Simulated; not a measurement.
# AgNH3 at 6 levels of theory: results, times and hardware

AgNH3 (SMILES N.[Ag+]) has 5 atoms, and is taken here with a charge of +1 and with spin multiplicity 1. A run at the CCSD(T)/def2-TZVPPD level (144 basis functions) finished in 11 s, on 2 threads of an Arm Neoverse V1.

Neighbour distances: N–H 1.02 Å. No bond of normal length joins Ag and NH3, which come within 2.73 Å. Single points, computed with an electronic-structure code. Settings: def2-TZVPPD (144 functions); core potential. Each run used 2 threads of an Arm Neoverse V1.

| Method | Energy (hartree) | Correlation energy (hartree) | HOMO–LUMO gap (eV) | Wall time | Notes |
| --- | --- | --- | --- | --- | --- |
| PBE-D4 | −203.26742 | – | – | 1.2 s |  |
| r²SCAN-D4 | −203.33927 | – | – | 2.5 s |  |
| B3LYP-D4 | −203.38882 | – | – | 1.8 s |  |
| PBE0-D4 | −203.26024 | – | 5.48 | 1.5 s |  |
| ωB97M-V | −203.23897 | – | – | 5.5 s |  |
| CCSD(T) | −203.01957 | −0.87051 | – | 11 s | 1 frozen orbital |

At the same numerical settings on the same kind of machine, r²SCAN-D4 took about 2.1 times as long as PBE-D4, ωB97M-V about 4.6 times and CCSD(T) about 9.2 times.

The CCSD(T) run was launched with `dft run in.yaml --threads 2 --pin off --events-out ev --progress --plain --max-ram 5222MiB`.

Each time is the wall time of a single run on a host shared with other jobs, which makes it rough. The times of the program are those of a development build of December 2026. Unless noted, its times include a search for a lower state from other starts. Results belong to these settings; their convergence is not shown here.
